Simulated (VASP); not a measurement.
# AlC3H9: results and run times by method

The system is a periodic cell of composition AlC3H9. A run at the r²SCAN level (13 atoms, 1×1×1 k mesh) needed 14 min in VASP, with 1 MPI rank on an Intel Xeon 6975P-C (Granite Rapids).

Starting cell: 13 atoms, edges of 15.284, 15.925 and 15.000 Å, angles of 90°. Relaxation of the atoms, computed with VASP 6.6.1. Settings: plane waves to 520 eV with PAW (Al, C, H); a 1×1×1 k mesh; no spin polarisation; symmetry off. PBE took 68 min with 1 MPI rank on an AMD EPYC (Zen 5). Result: gap 5.08 eV.

Another structure of this composition: 13 atoms, edges of 15.000, 15.500 and 16.000 Å, angles of 90°. Single point with forces and stress, run with VASP 6.6.1. Settings: plane waves to 580 eV with PAW (Al, C, H); a 1×1×1 k mesh; no spin polarisation; symmetry off. r²SCAN took 14 min with 1 MPI rank on an Intel Xeon 6975P-C (Granite Rapids). Result: gap 5.76 eV, largest force 0.088 eV/Å.

The time of r²SCAN includes a first step with PBE, which took 4.1 min.

Each step of the r²SCAN run was launched with `mpirun -np 1 vasp_gam > vasp.out`.

Times are wall-clock times, each measured once on a host shared with other jobs, which makes it rough. Gaps lie between the cell's highest filled and lowest empty level on the k mesh. Results belong to these settings; their convergence is not shown here.
